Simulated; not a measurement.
# What BLYP and CCSD(T) cost for C2H4BNO

C2H4BNO (SMILES BCOC#N) has 9 atoms, and is taken here as neutral and with spin multiplicity 1. A run at the CCSD(T)/def2-TZVPP level (211 basis functions) took 93 s, on 2 threads of an Arm Neoverse V2.

Neighbour distances include: C–O 1.28 to 1.45 Å, C–N 1.16 Å, B–C 1.55 Å, C–H 1.10 Å. Single points, computed with an electronic-structure code. Each run used 2 threads of an Arm Neoverse V2.

| Method | Basis | Energy (hartree) | Correlation energy (hartree) | HOMO–LUMO gap (eV) | Dipole (D) | Wall time | Notes |
| --- | --- | --- | --- | --- | --- | --- | --- |
| BLYP-D4 | def2-TZVPP (211 functions) | −233.40831 | – | 3.77 | – | 2.2 s |  |
| revPBE-D4 | def2-TZVPP (211 functions) | −233.41063 | – | 3.81 | – | 1.9 s |  |
| B97M-V | def2-TZVPP (211 functions) | −233.43910 | – | 4.39 | – | 9.0 s |  |
| r²SCAN-D4 | def2-TZVPP (211 functions) | −233.32655 | – | 4.47 | 4.52 | 4.7 s | also forces |
| CAM-B3LYP-D4 | def2-TZVPP (211 functions) | −233.35742 | – | 8.77 | – | 3.0 s |  |
| HSE06-D4 | def2-TZVPP (211 functions) | −233.17289 | – | 5.45 | – | 2.8 s |  |
| PBE0-D4 | def2-TZVPP (211 functions) | −233.18557 | – | 6.25 | – | 2.5 s |  |
| PBE-QIDH | def2-TZVPP (211 functions) | −233.14402 | – | – | – | 5.5 s | 5 frozen orbitals |
| MP2 | def2-QZVPP (405 functions) | −232.99214 | −0.89000 | – | – | 20 s | 5 frozen orbitals |
| RPA@PBE | def2-TZVPP (211 functions) | −233.37369 | −1.33510 | – | – | 6.5 s | 5 frozen orbitals |
| CCSD(T) | def2-TZVPP (211 functions) | −232.98660 | −0.89459 | – | – | 93 s | 5 frozen orbitals |

At the same numerical settings on the same kind of machine, PBE-QIDH/def2-TZVPP took about 2.6 times as long as BLYP-D4/def2-TZVPP, RPA@PBE/def2-TZVPP about 3.0 times and CCSD(T)/def2-TZVPP about 43 times. No ratio to BLYP-D4/def2-TZVPP is drawn for r²SCAN-D4/def2-TZVPP or MP2/def2-QZVPP, since the runs differ in settings.

The CCSD(T)/def2-TZVPP run was launched with `dft run in.yaml --threads 2 --pin off --events-out ev --progress --plain --max-ram 4352MiB`.

Times are wall-clock times, each measured once on a shared host, where other jobs can slow it. The times of the program are those of a development build of December 2026. Unless noted, its times include a search for a lower state from other starts. Results belong to these settings; their convergence is not shown here.
